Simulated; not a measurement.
Timings for Pd3H2: PBE, CCSD(T) and more

Pd3H2 has 5 atoms, and is taken here with a charge of −1 and with spin multiplicity 4, which need not be its ground state. A run at the CCSD(T)/def2-SVPD level (118 basis functions) took 7.3 min, on 4 threads of an Arm Neoverse V1, building on an earlier run. Every run below took under ten minutes.

Neighbour distances: Pd–Pd 2.55 to 2.70 Å, Pd–H 1.60 to 1.86 Å. Single points, run with an electronic-structure code. Settings: unrestricted; no search from other starts. Each one ran with 4 threads of an Arm Neoverse V1.

Method      Basis                       Energy (hartree)  Correlation energy (hartree)  Wall time  Notes
PBE-D4      def2-TZVPD (138 functions)  −385.04782        –                             12 s       core potential; started from an earlier run
revPBE-D4   def2-TZVPD (138 functions)  −385.18464        –                             12 s       core potential; started from an earlier run
r²SCAN-D4   def2-TZVPD (138 functions)  −385.10544        –                             25 s       core potential; started from an earlier run
HF          STO-3G (83 functions)       −14669.13671      –                             11 s
PBE0-D4     def2-TZVPD (138 functions)  −384.91755        –                             11 s       core potential; started from an earlier run
r²SCAN0-D4  def2-TZVPD (138 functions)  −384.93307        –                             36 s       core potential; started from an earlier run
ωB97M-V     def2-TZVPD (138 functions)  −384.68495        –                             62 s       core potential; started from an earlier run
B2PLYP      def2-TZVPD (138 functions)  −384.49359        –                             12 s       no frozen orbitals; core potential; started from an earlier run
MP2         def2-TZVPD (138 functions)  −383.74092        −1.47513                      8.5 s      no frozen orbitals; core potential; started from an earlier run
RPA@PBE     def2-TZVPD (138 functions)  −384.22400        −2.15687                      15 s       no frozen orbitals; core potential; started from an earlier run
CCSD(T)     def2-SVPD (118 functions)   −383.34135        −1.16605                      7.3 min    no frozen orbitals; core potential; started from an earlier run

No ratio to PBE-D4/def2-TZVPD is drawn for the higher levels, because of different settings or a start from an earlier run. The highest filled level lies above zero in at least one run, where the extra charge is then held only by the finite basis. ⟨S²⟩ of the unrestricted determinant reaches 6.47, against 3.75 for a pure spin state. The T1 diagnostic reaches 0.055, so coupled cluster is less dependable here than usual.

The CCSD(T)/def2-SVPD run was launched with:
    dft run in.yaml --threads 4 --pin off --events-out ev --progress --plain --max-ram 3916MiB

Each time is the wall time of a single run on a shared host, where other jobs can slow it. The times of the program are those of a development build of December 2026. The results hold for the settings shown, and need not be converged.
